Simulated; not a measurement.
What PBE and PBE0 cost for NaH2

NaH2 has 3 atoms, and is taken here with a charge of +1 and with spin multiplicity 3, which need not be its ground state. A run at the PBE0-D4/def2-TZVP level (44 basis functions) took 0.35 s, on 4 threads of an Arm Neoverse V1. Every run below took under ten seconds.

Neighbour distances: H–H 0.75 Å. No bond of normal length joins Na and H2, which come within 3.95 Å. Single points, computed with an electronic-structure code. Settings: def2-TZVP (44 functions); unrestricted; no search from other starts. Hardware for each run: 4 threads of an Arm Neoverse V1.

Method     Energy (hartree)  Wall time  Notes
PBE-D4     −162.79352        0.35 s     started from an earlier run
r²SCAN-D4  −162.87911        0.70 s     started from an earlier run
PBE0-D4    −162.80637        0.35 s

No ratio to PBE-D4 is drawn for r²SCAN-D4 or PBE0-D4, because of different settings or a start from an earlier run.

The PBE0-D4 run was launched with:
    dft run in.yaml --threads 4 --pin off --events-out ev --progress --plain --max-ram 3916MiB

Times are wall-clock times, each measured once on a shared host, where other jobs can slow it. The times of the program are those of a development build of December 2026. Results belong to these settings; their convergence is not shown here.
